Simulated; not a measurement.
# Timings for In16O25: PBE, HSE06 and more

The system is a supercell of composition In16O25. A run at the HSE06 level (41 atoms, 1×1×1 shifted k mesh) needed 31 s, on 8 threads of an Intel Xeon 6975P-C (Granite Rapids). Every run below took under a minute.

Cell: 41 atoms, edges of 8.910 Å, angles of 109.5°, 13.28 Å³ per atom. Single points with forces, run with an electronic-structure code. Settings: no spin polarisation. Hardware for each run: 8 threads of an Intel Xeon 6975P-C (Granite Rapids).

| Method | Basis | k mesh | Gap (eV) | Largest force (eV/Å) | Wall time |
| --- | --- | --- | --- | --- | --- |
| LDA | PAW (an earlier set), 420 eV | 1×1×1 shifted | 2.84 | 0.593 | 1.9 s |
| PBE | PAW (an earlier set), 420 eV | 2×2×2 shifted | 1.71 | 0.051 | 6.3 s |
| r²SCAN | PAW (an earlier set), 500 eV | 1×1×1 shifted | 3.51 | 0.210 | 4.2 s |
| HSE06 | PAW (an earlier set), 420 eV | 1×1×1 shifted | 4.69 | 0.928 | 31 s |

On like hardware and at like settings, HSE06 took about 16 times as long as LDA. No ratio to LDA is drawn for r²SCAN, since the runs differ in settings. From LDA to HSE06 the gap goes from 2.84 to 4.69 eV.

The HSE06 run was launched with `dft run input.yaml --threads 8 --pin off --max-ram 18841MiB --backend cpu --events-out ev --progress --plain --runs-dir out`.

Each time is the wall time of a single run on a shared host, where other jobs can slow it. The times of the program are those of a development build of December 2026. Gaps lie between the cell's highest filled and lowest empty level on the k mesh. The 1×1×1 mesh is coarse, and a denser one would cost more. The results hold for the settings shown, and need not be converged.
